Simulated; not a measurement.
# C6H16F2GeN2 at 2 levels of theory: results, times and hardware

C6H16F2GeN2 (SMILES CC[N](C)[Ge]([F])([F])[N](C)CC) has 27 atoms, and is taken here as neutral and with spin multiplicity 3, which need not be its ground state. A run at the B2PLYP/6-31G level (149 basis functions) took 11 s, on 11 threads of an AMD EPYC 7R13 (Zen 3).

Neighbour distances include: Ge–F 1.73 Å, Ge–N 1.79 Å, C–N 1.45 Å, C–C 1.52 Å. Single point, run with an electronic-structure code. Settings: 6-31G (149 functions); unrestricted. B2PLYP (19 frozen orbitals) took 11 s on 11 threads of an AMD EPYC 7R13 (Zen 3). Result: energy −2622.76918 hartree.

Another geometry was used too. Neighbour distances include: Ge–F 1.76 to 1.78 Å, Ge–N 1.79 to 1.88 Å, C–N 1.18 to 1.63 Å, C–C 1.40 to 1.84 Å. No bond of normal length joins C6H14F2GeN2, H and H, which come within 1.36 Å. The geometry need not be a minimum. Single point with forces, computed with an electronic-structure code. Settings: aug-pcseg-2 (887 functions); unrestricted; no search from other starts. revPBE-D3(BJ) took 7.5 s on one NVIDIA H100 GPU and 11 threads of an AMD EPYC 7R13 (Zen 3). Result: energy −2623.70731 hartree, dipole 5.14 D.

The B2PLYP/6-31G run was launched with `dft run in.yaml --threads 11 --pin off --events-out ev --progress --plain --max-ram 174080MiB --backend cpu`.

Each time is the wall time of a single run on a host shared with other jobs, which makes it rough. The program was a development build of December 2026, and later builds may differ in speed. Unless noted, its times include a search for a lower state from other starts. The results hold for the settings shown, and need not be converged.
